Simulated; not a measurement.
# CH5FSi3: results and run times by method

CH5FSi3 (SMILES F[SiH]=[Si]=C[SiH3]) has 10 atoms, and is taken here as neutral and with spin multiplicity 1. A run at the r²SCAN-D4/def2-SVP level (107 basis functions) took 2.2 s, on 2 threads of an Arm Neoverse V1. Every run below took under ten seconds.

Neighbour distances include: Si–Si 2.26 Å, Si–F 1.67 Å, Si–C 1.77 to 1.88 Å, Si–H 1.47 to 1.50 Å. Single points, run with an electronic-structure code. Each one ran with 2 threads of an Arm Neoverse V1.

| Method | Basis | Energy (hartree) | Wall time | Notes |
| --- | --- | --- | --- | --- |
| r²SCAN-D4 | def2-SVP (107 functions) | −1008.80944 | 2.2 s | no search from other starts |
| HF | STO-3G (42 functions) | −994.97710 | 0.22 s |  |

No cost ratio is given, since the runs differ in settings.

The r²SCAN-D4/def2-SVP run was launched with `dft run input.yaml --threads 2 --pin off --max-ram 4350MiB --events-out events.jsonl --progress --plain --runs-dir runs`.

Each time is the wall time of a single run on a host shared with other jobs, which makes it rough. The times of the program are those of a development build of December 2026. Unless noted, its times include a search for a lower state from other starts. The results hold for the settings shown, and need not be converged.
